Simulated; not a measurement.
MnAl11N12 at 2 levels of theory: results, times and hardware

The system is a supercell of composition MnAl11N12 with a charge of +1 per cell. A run at the HSE06 level (24 atoms, 1×1×1 shifted k mesh) needed 7.5 s, on one NVIDIA H100 GPU and 4 threads of an AMD EPYC 7R13 (Zen 3). Every run below took under a minute.

Cell: 24 atoms, edges of 6.191, 6.191 and 9.287 Å, angles of 60°, 10.49 Å³ per atom. Single points with forces, populations and analysis of states, computed with an electronic-structure code. Settings: a 1×1×1 shifted k mesh; spin-polarised; symmetry off.

Method  Basis        Gap (eV)  Largest force (eV/Å)  Net moment (μB)  Wall time  Hardware
r²SCAN  PAW, 500 eV  0.68      0.555                 3.00             18 s       4 threads, AMD EPYC 7R13 (Zen 3)
HSE06   PAW, 420 eV  2.00      0.599                 3.00             7.5 s      1 × NVIDIA H100 + 4 threads, AMD EPYC 7R13 (Zen 3)

No ratio is drawn from the two times, since the runs differ in hardware and settings. The forces show that the atoms are well away from equilibrium.

The HSE06 run was launched with:
    dft run in.yaml --threads 4 --pin off --max-ram 42750MiB --runs-dir r --events-out ev --progress --plain --backend cuda --devices 0, --max-vram 37GiB

Times are wall-clock times, each measured once on a host shared with other jobs, which makes it rough. Other jobs may have used the GPU too. The program was a development build of December 2026, and later builds may differ in speed. With spin, its times can include a search for a lower state. Gaps lie between the cell's highest filled and lowest empty level on the k mesh. The 1×1×1 mesh is coarse, and a denser one would cost more. Results belong to these settings; their convergence is not shown here.
